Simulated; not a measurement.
# The cost of calculations on BNH4F2

BNH4F2 has 8 atoms, and is taken here as neutral and with spin multiplicity 1. A geometry optimisation at the PBE0-D4/def2-SVP level (76 basis functions) needed 26 s, on 1 thread of an Arm Neoverse V1.

Neighbour distances at the start: B–F 1.32 Å, N–H 1.02 to 1.04 Å, B–H 1.19 Å. No bond of normal length joins BHF2 and NH3, which come within 1.87 Å. Geometry optimisation, computed with an electronic-structure code. Settings: def2-SVP (76 functions). PBE0-D4 took 26 s on 1 thread of an Arm Neoverse V1. Result: energy −281.29729 hartree, dipole 1.06 D.

Neighbour distances at the start: B–F 1.32 Å, N–H 1.02 to 1.04 Å, B–H 1.20 Å. No bond of normal length joins BHF2 and NH3, which come within 1.87 Å. Geometry optimisation, run with an electronic-structure code. Settings: def2-SVP (76 functions). r²SCAN took 19 s on 2 threads of an Intel Xeon Platinum 8488C (Sapphire Rapids). Result: energy −281.48083 hartree, dipole 5.94 D.

The PBE0-D4 run was launched with `dft run input.yaml --threads 1 --pin off --max-ram 2048MiB --backend cpu --events-out ev --progress --plain --runs-dir out`.

Each time is the wall time of a single run on a host shared with other jobs, which makes it rough. The program was a development build of December 2026, and later builds may differ in speed. Unless noted, its times include a search for a lower state from other starts. The results hold for the settings shown, and need not be converged.
